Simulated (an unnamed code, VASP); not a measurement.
# What r²SCAN cost for W2Cl3

The system is a crystal of composition W2Cl3. A run at the r²SCAN level (10 atoms, 12×12×2 k mesh) took 48 s in the unnamed code, on 1 thread of an Intel Xeon at 2.7 GHz.

Starting cell: 10 atoms, space group P6_3/mmc, edges of 3.053, 3.053 and 23.314 Å, angles of 90°, 90° and 120°, 18.82 Å³ per atom. Relaxation of cell and atoms, run with VASP 6.6.1. Settings: plane waves to 500 eV with PAW (Cl, W_sv); a 6×6×1 k mesh; no spin polarisation; PBE. Result: relaxed volume 19.13 Å³/atom, no gap.

Another cell: 10 atoms, space group P6_3/mmc, edges of 3.064, 3.064 and 24.524 Å, angles of 90°, 90° and 120°, 19.94 Å³ per atom. Single point with forces and stress, run with the unnamed code. Settings: plane waves to 500 eV with PAW; a 12×12×2 k mesh; no spin polarisation. r²SCAN took 48 s on 1 thread of an Intel Xeon at 2.7 GHz. Result: no gap, pressure −1.3 GPa, largest force 0.105 eV/Å.

The r²SCAN run was launched with `dft run input.yaml --threads 1 --pin off --max-ram 2560MiB --backend cpu --events-out ev --progress --plain --runs-dir out`.

Each time is the wall time of a single run on a host shared with other jobs, which makes it rough. The times of the unnamed code are those of a development build of December 2026. Results belong to these settings; their convergence is not shown here.
